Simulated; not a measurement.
Cs2PtSb2 at 2 levels of theory: results, times and hardware

The system is a crystal of composition Cs2PtSb2. A run at the r²SCAN level (10 atoms, 6×6×6 k mesh) needed 1.9 min, on 2 threads of an Intel Xeon at 2.7 GHz. Every run below took under five minutes.

Cell: 10 atoms, space group Cmcm, edges of 7.011, 7.652 and 8.433 Å, angles of 117°, 90° and 90°, 40.31 Å³ per atom. Single points with forces, stress, Bader charges and fields on a grid, computed with an electronic-structure code. Settings: plane waves to 500 eV with PAW; a 6×6×6 k mesh; no spin polarisation. Hardware for each run: 2 threads of an Intel Xeon at 2.7 GHz.

Method  Gap (eV)  Pressure (GPa)  Largest force (eV/Å)  Wall time
PBE     0.82      0.8             0.332                 1.9 min
r²SCAN  1.04      −0.1            0.054                 1.9 min

No ratio is drawn from the two times, since the runs differ in settings. From PBE to r²SCAN the gap goes from 0.82 to 1.04 eV.

The r²SCAN run was launched with:
    dft run input.yaml --threads 2 --pin off --max-ram 4096MiB --backend cpu --events-out ev --progress --plain --runs-dir out

Times are wall-clock times, each measured once on a host shared with other jobs, which makes it rough. The program was a development build of December 2026, and later builds may differ in speed. Gaps are read on the k mesh, which can miss the band edges. Results belong to these settings; their convergence is not shown here.
